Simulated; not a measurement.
The cost of calculations on C2H2LiP

C2H2LiP has 6 atoms, and is taken here with a charge of +1 and with spin multiplicity 2. A run at the r²SCAN-D4/def2-SVP level (65 basis functions) needed 1.9 s, on 2 threads of an Arm Neoverse V2.

Neighbour distances include: C–P 1.73 Å, C–C 1.23 Å, Li–C 2.12 to 2.44 Å, P–H 1.41 Å. Single points, computed with an electronic-structure code. Settings: unrestricted. Each one ran with 2 threads of an Arm Neoverse V2.

Method     Basis                    Energy (hartree)  Wall time  Notes
r²SCAN-D4  def2-SVP (65 functions)  −425.72728        1.9 s      no search from other starts
HF         STO-3G (26 functions)    −419.99081        0.10 s

No ratio is drawn from the two times, since the runs differ in settings. ⟨S²⟩ of the unrestricted determinant reaches 0.96, against 0.75 for a pure spin state.

The r²SCAN-D4/def2-SVP run was launched with:
    dft run input.yaml --threads 2 --pin off --max-ram 4350MiB --events-out events.jsonl --progress --plain --runs-dir runs

Each time is the wall time of a single run on a shared host, where other jobs can slow it. The program was a development build of December 2026, and later builds may differ in speed. Unless noted, its times include a search for a lower state from other starts. Results belong to these settings; their convergence is not shown here.
